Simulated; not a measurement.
# What BLYP and PBE0 cost for C7H8OSi

C7H8OSi has 17 atoms, and is taken here with a charge of −1 and with spin multiplicity 2. A run at the PBE0/def2-SVPD level (251 basis functions) took 4.2 s, on 8 threads of an Intel Xeon Platinum 8488C (Sapphire Rapids). Every run below took under ten seconds.

Neighbour distances include: Si–O 1.71 Å, Si–C 1.85 Å, C–O 1.34 Å, C–C 1.34 to 1.53 Å. Single point, computed with an electronic-structure code. Settings: def2-SVPD (251 functions); unrestricted; no search from other starts. PBE0 took 4.2 s on 8 threads of an Intel Xeon Platinum 8488C (Sapphire Rapids). Result: energy −635.38029 hartree.

Another geometry was used too. Neighbour distances include: Si–O 1.65 Å, Si–C 1.88 Å, C–O 1.35 Å, C–C 1.33 to 1.52 Å. Single point with forces, computed with an electronic-structure code. Settings: 3-21G (101 functions); unrestricted; low accuracy setting. BLYP-D4 took 2.5 s on 8 threads of an Intel Xeon 6975P-C (Granite Rapids). Result: energy −632.64480 hartree.

The PBE0/def2-SVPD run was launched with `dft run input.yaml --threads 8 --pin off --max-ram 13920MiB --events-out events.jsonl --progress --plain --runs-dir runs`.

Each time is the wall time of a single run on a shared host, where other jobs can slow it. The program was a development build of December 2026, and later builds may differ in speed. Unless noted, its times include a search for a lower state from other starts. Results belong to these settings; their convergence is not shown here.
